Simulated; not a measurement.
# What PBEsol and HSE06 cost for Ba8Ti8SiO23

The system is a supercell of composition Ba8Ti8SiO23. A run at the HSE06 level (40 atoms, 1×1×1 shifted k mesh) took 1.8 min, on 7 threads of an Arm Neoverse V2. Every run below took under five minutes.

Starting cell: 40 atoms, edges of 7.940 Å, angles of 90°, 12.52 Å³ per atom. Relaxation of the atoms, run with an electronic-structure code. Further output: populations. Settings: plane waves to 420 eV with PAW; a 1×1×1 shifted k mesh; no spin polarisation; symmetry off. PBEsol took 54 s on 7 threads of an Arm Neoverse V2. Result: gap 0.25 eV.

Cell: 40 atoms, edges of 7.940 Å, angles of 90°, 12.52 Å³ per atom. Its atoms' positions may differ from those above. Single point with forces, populations and analysis of states, computed with an electronic-structure code. Settings: plane waves to 420 eV with PAW; a 1×1×1 shifted k mesh; no spin polarisation; symmetry off. HSE06 took 1.8 min on 7 threads of an Arm Neoverse V2. Result: gap 0.80 eV, largest force 0.544 eV/Å.

The forces show that the atoms are well away from equilibrium.

The HSE06 run was launched with `dft run in.yaml --threads 7 --pin off --max-ram 13300MiB --runs-dir r --events-out ev --progress --plain`.

Times are wall-clock times, each measured once on a host shared with other jobs, which makes it rough. The times of the program are those of a development build of December 2026. Gaps lie between the cell's highest filled and lowest empty level on the k mesh. The 1×1×1 mesh is coarse, and a denser one would cost more. The results hold for the settings shown, and need not be converged.
